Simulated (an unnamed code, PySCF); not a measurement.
# HS2: results and run times by method

HS2 (SMILES S=[SH+]) has 3 atoms, and is taken here with a charge of +1 and with spin multiplicity 1.

Neighbour distances at the start: S–S 1.86 Å, S–H 1.37 Å. Geometry optimisations, computed with the unnamed code.

| Method | Basis | Energy (hartree) | Correlation energy (hartree) | Wall time | Hardware | Notes |
| --- | --- | --- | --- | --- | --- | --- |
| PBE-D4 | def2-TZVPP (98 functions) | −796.31419 | – | 4.1 s | 2 threads, virtual AMD Turin (Zen 5) |  |
| r²SCAN-D4 | def2-TZVPP (98 functions) | −796.58939 | – | 5.5 s | 2 threads, virtual AMD Turin (Zen 5) |  |
| B3LYP-D4 | def2-TZVPP (98 functions) | −796.68417 | – | 4.2 s | 2 threads, virtual AMD Turin (Zen 5) |  |
| B2PLYP | def2-TZVPP (98 functions) | −796.39590 | – | 11 s | 2 threads, virtual AMD Turin (Zen 5) | 10 frozen orbitals |
| MP2 | def2-TZVPP (98 functions) | −795.65164 | −0.33135 | 26 s | 1 thread, Intel Xeon at 2.5 GHz (Skylake/Cascade Lake) | 10 frozen orbitals |
| CCSD(T) | cc-pV(T+d)Z | −795.72008 | −0.38604 | 26 s | 2 threads, Intel Xeon Platinum 8488C (Sapphire Rapids) | 10 frozen orbitals |

No ratio to PBE-D4/def2-TZVPP is drawn for the higher levels, because of different hardware or settings or possibly different numbers of steps.

Another geometry was used too. Neighbour distances: S–S 1.89 Å, S–H 1.38 Å. Single points, run with PySCF 2.14.0 (with in-house routines). Hardware for each run: 1 thread of an Arm Neoverse V1.

| Method | Basis | Energy (hartree) | Correlation energy (hartree) | HOMO–LUMO gap (eV) | Notes |
| --- | --- | --- | --- | --- | --- |
| HF | ma-def2-TZVP (88 functions) | −795.31923 | – | 9.56 | density fitting |
| M06-2X | def2-TZVP (80 functions) | −796.60436 | – | 4.99 | density fitting |
| MP2 | ma-def2-TZVP (88 functions) | −795.64331 | −0.32400 | – | 10 frozen orbitals |
| CCSD(T) | ma-def2-TZVP (88 functions) | −795.69798 | −0.37867 | – | 10 frozen orbitals |

No ratio to HF/ma-def2-TZVP is drawn for M06-2X/def2-TZVP, MP2/ma-def2-TZVP or CCSD(T)/ma-def2-TZVP, since the runs differ in settings. MP2/ma-def2-TZVP gives 86 % of the correlation energy of CCSD(T)/ma-def2-TZVP.

The CCSD(T)/cc-pV(T+d)Z run was launched with `dft run input.yaml --threads 2 --pin off --max-ram 5120MiB --backend cpu --events-out ev --progress --plain --runs-dir out`.

Each time is the wall time of a single run on a host shared with other jobs, which makes it rough. The unnamed code was a development build of December 2026, and later builds may differ in speed. Unless noted, its times include a search for a lower state from other starts. Results belong to these settings; their convergence is not shown here.
